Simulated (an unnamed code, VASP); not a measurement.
# Timings for Na2CdSn: PBE and r²SCAN

The system is a crystal of composition Na2CdSn. A run at the r²SCAN level (8 atoms, 6×6×3 k mesh) needed 8.7 min in VASP, with 1 MPI rank on an AMD EPYC 9R45 (Zen 5).

Cell: 8 atoms, space group P6_3/mmc, edges of 4.990, 4.990 and 10.111 Å, angles of 90°, 90° and 120°, 27.25 Å³ per atom. Single points with forces and stress, computed with VASP 6.6.1. Settings: plane waves to 520 eV with PAW (Cd, Na_pv, Sn_d); a 6×6×3 k mesh; no spin polarisation.
- PBE (also fields on a grid): 2.4 min with 1 MPI rank on an Intel Xeon Platinum 8488C (Sapphire Rapids); no gap, pressure 1.1 GPa, largest force 0.014 eV/Å
- r²SCAN: 8.7 min with 1 MPI rank on an AMD EPYC 9R45 (Zen 5); no gap, pressure −0.1 GPa, largest force 0.059 eV/Å

No ratio is drawn from the two times, since the runs differ in hardware and settings. The time of r²SCAN includes a first step with PBE, which took 81 s.

The starting cell is the same as above. Relaxation of cell and atoms, computed with the unnamed code. Further output: fields on a grid. Settings: plane waves to 500 eV with PAW; a 12×12×4 k mesh; no spin polarisation; r²SCAN. Result: relaxed volume 27.24 Å³/atom, no gap.

Each step of the r²SCAN (VASP) run was launched with `mpirun -np 1 vasp_std > vasp.out`.

Each time is the wall time of a single run on a shared host, where other jobs can slow it. The results hold for the settings shown, and need not be converged.
